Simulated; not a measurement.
# Timings for C2H2ClFNa: r²SCAN, CCSD(T) and more

C2H2ClFNa (SMILES F[CH][CH+][Na-][Cl]) has 7 atoms, and is taken here as neutral and with spin multiplicity 2. A run at the CCSD(T)/def2-SVP level (85 basis functions) finished in 45 s, on 1 thread of an Arm Neoverse V2. Every run below took under a minute.

Neighbour distances include: Na–Cl 2.46 Å, Na–C 2.51 Å, C–F 1.35 Å, C–C 1.32 Å. Single points, computed with an electronic-structure code. Settings: unrestricted. Hardware for each run: 1 thread of an Arm Neoverse V2.

| Method | Basis | Energy (hartree) | Correlation energy (hartree) | Wall time | Notes |
| --- | --- | --- | --- | --- | --- |
| MP2 | def2-TZVPP (195 functions) | −798.64324 | −0.90033 | 22 s | 9 frozen orbitals |
| CCSD(T) | def2-SVP (85 functions) | −797.93188 | −0.61892 | 45 s | 9 frozen orbitals |

No ratio is drawn from the two times, since the runs differ in settings. ⟨S²⟩ of the unrestricted determinant reaches 0.92, against 0.75 for a pure spin state.

Another geometry was used too. Neighbour distances include: Na–Cl 2.31 Å, Na–C 2.42 Å, C–F 1.37 Å, C–C 1.30 Å. Single point, computed with an electronic-structure code. Settings: def2-SVP (85 functions); unrestricted; no search from other starts. r²SCAN-D4 took 12 s on 1 thread of an Arm Neoverse V2. Result: energy −799.21031 hartree.

The CCSD(T)/def2-SVP run was launched with `dft run input.yaml --threads 1 --pin off --max-ram 2610MiB --events-out events.jsonl --progress --plain --runs-dir runs`.

Times are wall-clock times, each measured once on a host shared with other jobs, which makes it rough. The program was a development build of December 2026, and later builds may differ in speed. Unless noted, its times include a search for a lower state from other starts. Results belong to these settings; their convergence is not shown here.
